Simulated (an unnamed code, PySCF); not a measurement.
# C2HO: results and run times by method

C2HO has 4 atoms, and is taken here with a charge of −1 and with spin multiplicity 3, which need not be its ground state. A run at the HSE06/ma-def2-TZVP level (111 basis functions) needed 5.8 s in PySCF, on 1 thread of an Arm Neoverse V1.

Neighbour distances: C–O 1.17 Å, C–C 1.29 Å, C–H 1.08 Å. Single points, run with PySCF 2.14.0 (with in-house routines). Settings: ma-def2-TZVP (111 functions); unrestricted; density fitting. Hardware for each run: 1 thread of an Arm Neoverse V1.
- BLYP-D3(BJ): 5.0 s; energy −151.94056 hartree
- BP86-D3(BJ): 4.5 s; energy −151.97193 hartree
- HSE06: 5.8 s; energy −151.80083 hartree
- PBE0-D3(BJ): 3.2 s; energy −151.78677 hartree
- ωB97X-D3(BJ): 4.1 s; energy −151.98785 hartree

With matching settings and hardware, PBE0-D3(BJ) took about 0.64 times as long as BLYP-D3(BJ). A ratio under one can come from fewer iterations or a quieter host. The highest filled level lies above zero in at least one run, where the extra charge is then held only by the finite basis.

Another geometry was used too. Neighbour distances: C–O 1.24 Å, C–C 1.22 Å, C–H 1.06 Å. Single point, run with the unnamed code. Settings: def2-SVPD (71 functions); unrestricted; no search from other starts. r²SCAN-D4 result: energy −151.66364 hartree.

The r²SCAN-D4/def2-SVPD run was launched with `dft run input.yaml --threads 2 --pin off --max-ram 4350MiB --events-out events.jsonl --progress --plain --runs-dir runs`.

Times are wall-clock times, each measured once on a host shared with other jobs, which makes it rough. The results hold for the settings shown, and need not be converged.
